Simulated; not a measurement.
# CH3InN: results and run times by method

CH3InN has 6 atoms, and is taken here as neutral and with spin multiplicity 2. A run at the PBE0-D4/def2-TZVPD level (157 basis functions) finished in 7.0 s, on 4 threads of an Arm Neoverse V1, building on an earlier run. Every run below took under a minute.

Neighbour distances: In–C 2.23 Å, C–N 1.16 Å, In–H 1.76 Å. Single points, computed with an electronic-structure code. Settings: def2-TZVPD (157 functions); unrestricted; no search from other starts; core potential; started from an earlier run. Each run used 4 threads of an Arm Neoverse V1.
- PBE-D4: 3.2 s; energy −284.56358 hartree
- r²SCAN-D4: 12 s; energy −284.69098 hartree
- PBE0-D4: 7.0 s; energy −284.55341 hartree

No ratio to PBE-D4 is drawn for r²SCAN-D4 or PBE0-D4, because of a start from an earlier run.

The PBE0-D4 run was launched with `dft run in.yaml --threads 4 --pin off --events-out ev --progress --plain --max-ram 3916MiB`.

Each time is the wall time of a single run on a host shared with other jobs, which makes it rough. The times of the program are those of a development build of December 2026. The results hold for the settings shown, and need not be converged.
